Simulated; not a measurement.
# SnSi2NH7O: results and run times by method

SnSi2NH7O has 12 atoms, and is taken here as neutral and with spin multiplicity 1. A run at the CCSD(T)/def2-SVP level (125 basis functions) needed 30 s, on 2 threads of an Arm Neoverse V1. Every run below took under a minute.

Neighbour distances include: Sn–Si 2.67 Å, Sn–N 2.45 Å, Si–O 1.63 to 1.71 Å, Si–N 1.81 Å. Single points, computed with an electronic-structure code. Settings: core potential. Each run used 2 threads of an Arm Neoverse V1.

| Method | Basis | Energy (hartree) | Correlation energy (hartree) | Wall time | Notes |
| --- | --- | --- | --- | --- | --- |
| MP2 | def2-TZVPP (294 functions) | −925.82202 | −1.01551 | 15 s | 16 frozen orbitals |
| CCSD(T) | def2-SVP (125 functions) | −925.15322 | −0.73113 | 30 s | 16 frozen orbitals |

No ratio is drawn from the two times, since the runs differ in settings.

Another geometry was used too. Neighbour distances include: Sn–Si 2.60 Å, Sn–N 2.45 Å, Si–O 1.58 to 1.69 Å, Si–N 1.79 Å. Single point, computed with an electronic-structure code. Settings: def2-SVP (125 functions); no search from other starts; core potential. r²SCAN-D4 took 3.6 s on 2 threads of an Arm Neoverse V1. Result: energy −927.23842 hartree, HOMO–LUMO gap 3.27 eV.

The CCSD(T)/def2-SVP run was launched with `dft run input.yaml --threads 2 --pin off --max-ram 5220MiB --events-out events.jsonl --progress --plain --runs-dir runs`.

Each time is the wall time of a single run on a shared host, where other jobs can slow it. The times of the program are those of a development build of December 2026. Unless noted, its times include a search for a lower state from other starts. The results hold for the settings shown, and need not be converged.
